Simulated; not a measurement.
What r²SCAN and CCSD(T) cost for Si2H3OBrCl

Si2H3OBrCl (SMILES [SiH3]O[Si+](Cl)Br) has 8 atoms, and is taken here with a charge of +1 and with spin multiplicity 1. A run at the CCSD(T)/def2-SVP level (115 basis functions) needed 11 s, on 2 threads of an Intel Xeon Platinum 8259CL (Cascade Lake). Every run below took under a minute.

Neighbour distances: Si–Br 2.13 Å, Si–Cl 1.98 Å, Si–O 1.56 to 1.75 Å, Si–H 1.48 Å. Single points, run with an electronic-structure code. Each run used 2 threads of an Intel Xeon Platinum 8259CL (Cascade Lake).

Method   Basis                       Energy (hartree)  Correlation energy (hartree)  HOMO–LUMO gap (eV)  Wall time  Notes
PBE0     def2-TZVPD (256 functions)  −3689.53712       –                             6.63                16 s       also forces
MP2      def2-TZVPP (247 functions)  −3687.27894       −0.90648                      –                   9.3 s      25 frozen orbitals
CCSD(T)  def2-SVP (115 functions)    −3686.35590       −0.77412                      –                   11 s       25 frozen orbitals

No ratio to PBE0/def2-TZVPD is drawn for MP2/def2-TZVPP or CCSD(T)/def2-SVP, since the runs differ in settings.

Another geometry was used too. Neighbour distances: Si–Br 2.14 Å, Si–Cl 1.93 Å, Si–O 1.55 to 1.76 Å, Si–H 1.46 Å. Single point, run with an electronic-structure code. Settings: def2-SVP (115 functions); no search from other starts. r²SCAN-D4 took 3.3 s on 2 threads of an Intel Xeon Platinum 8259CL (Cascade Lake). Result: energy −3689.40299 hartree, HOMO–LUMO gap 5.17 eV.

The CCSD(T)/def2-SVP run was launched with:
    dft run input.yaml --threads 2 --pin off --max-ram 4350MiB --events-out events.jsonl --progress --plain --runs-dir runs

Times are wall-clock times, each measured once on a host shared with other jobs, which makes it rough. The times of the program are those of a development build of December 2026. Unless noted, its times include a search for a lower state from other starts. The results hold for the settings shown, and need not be converged.
